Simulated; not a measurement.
LiAlSi2H3 at 2 levels of theory: results, times and hardware

LiAlSi2H3 has 7 atoms, and is taken here with a charge of −1 and with spin multiplicity 1. A run at the r²SCAN-D4/def2-SVPD level (108 basis functions) finished in 2.5 s, on 2 threads of an Arm Neoverse V1. Every run below took under ten seconds.

Neighbour distances: Si–Si 2.21 Å, Al–Si 2.41 Å, Li–Si 2.53 Å. No bond of normal length joins LiAlSi2, H, H and H, which come within 2.13 Å. Single points, run with an electronic-structure code. Each one ran with 2 threads of an Arm Neoverse V1.

Method     Basis                      Energy (hartree)  Wall time  Notes
r²SCAN-D4  def2-SVPD (108 functions)  −830.19867        2.5 s      no search from other starts
HF         STO-3G (35 functions)      −818.74071        0.46 s

No cost ratio is given, since the runs differ in settings.

The r²SCAN-D4/def2-SVPD run was launched with:
    dft run input.yaml --threads 2 --pin off --max-ram 4350MiB --events-out events.jsonl --progress --plain --runs-dir runs

Times are wall-clock times, each measured once on a shared host, where other jobs can slow it. The times of the program are those of a development build of December 2026. Unless noted, its times include a search for a lower state from other starts. Results belong to these settings; their convergence is not shown here.
